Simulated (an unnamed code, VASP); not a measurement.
# What r²SCAN cost for Li2Mg30O32

The system is a supercell of composition Li2Mg30O32. A run at the r²SCAN level (64 atoms, 1×1×1 shifted k mesh) needed 6.6 s in the unnamed code, on one NVIDIA GB300 GPU and 8 threads of an Arm Neoverse V2.

Cell: 64 atoms, edges of 8.429 Å, angles of 90°, 9.36 Å³ per atom. Single point with forces, populations and analysis of states, computed with the unnamed code. Settings: plane waves to 500 eV with PAW; a 1×1×1 shifted k mesh; spin-polarised; symmetry off. r²SCAN took 6.6 s on one NVIDIA GB300 GPU and 8 threads of an Arm Neoverse V2. Result: gap 0.12 eV, largest force 0.043 eV/Å, net moment 2.00 μB.

Cell: 64 atoms, edges of 8.429 Å, angles of 90°, 9.36 Å³ per atom. Its atoms' positions may differ from those above. Single point with forces, stress and populations, computed with VASP 6.6.1. Settings: plane waves to 650 eV with PAW (Li_sv, Mg, O); a 1×1×1 shifted k mesh; spin-polarised; symmetry off. PBEsol result: no gap, pressure −1.2 GPa, largest force 0.021 eV/Å.

The r²SCAN run was launched with `dft run in.yaml --threads 8 --pin off --max-ram 118750MiB --runs-dir r --events-out ev --progress --plain --backend cuda --devices 0,`.

Times are wall-clock times, each measured once on a shared host, where other jobs can slow it. Other jobs may have used the GPU too. The unnamed code was a development build of December 2026, and later builds may differ in speed. With spin, its times can include a search for a lower state. Gaps lie between the cell's highest filled and lowest empty level on the k mesh. The 1×1×1 mesh is coarse, and a denser one would cost more. Results belong to these settings; their convergence is not shown here.
